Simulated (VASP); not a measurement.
NaTaO: results and run times by method

The system is a crystal of composition NaTaO. A run at the r²SCAN level (3 atoms, 12×12×6 k mesh) needed 4.2 min in VASP, with 1 MPI rank on an Intel Xeon. Every run below took under five minutes.

Cell: 3 atoms, space group P3m1, edges of 2.945, 2.945 and 5.899 Å, angles of 90°, 90° and 120°, 14.77 Å³ per atom. Single points with forces and stress, run with VASP 6.6.1. Settings: a 12×12×6 k mesh; no spin polarisation.

Method  Basis                          Gap (eV)  Pressure (GPa)  Largest force (eV/Å)  Wall time  Hardware                      Notes
PBE     PAW (Na_pv, O, Ta_pv), 600 eV  0.46      0.2             0.046                 56 s       1 MPI rank, AMD EPYC (Zen 5)
r²SCAN  PAW (Na_pv, O, Ta_pv), 660 eV  0.73      −3.1            0.253                 4.2 min    1 MPI rank, Intel Xeon        also fields on a grid

No cost ratio is given, since the runs differ in hardware and settings. The time of r²SCAN includes a first step with PBE, which took 64 s.

Each step of the r²SCAN run was launched with:
    mpirun -np 1 vasp_std > vasp.out

Times are wall-clock times, each measured once on a host shared with other jobs, which makes it rough. Gaps are read on the k mesh, which can miss the band edges. Results belong to these settings; their convergence is not shown here.
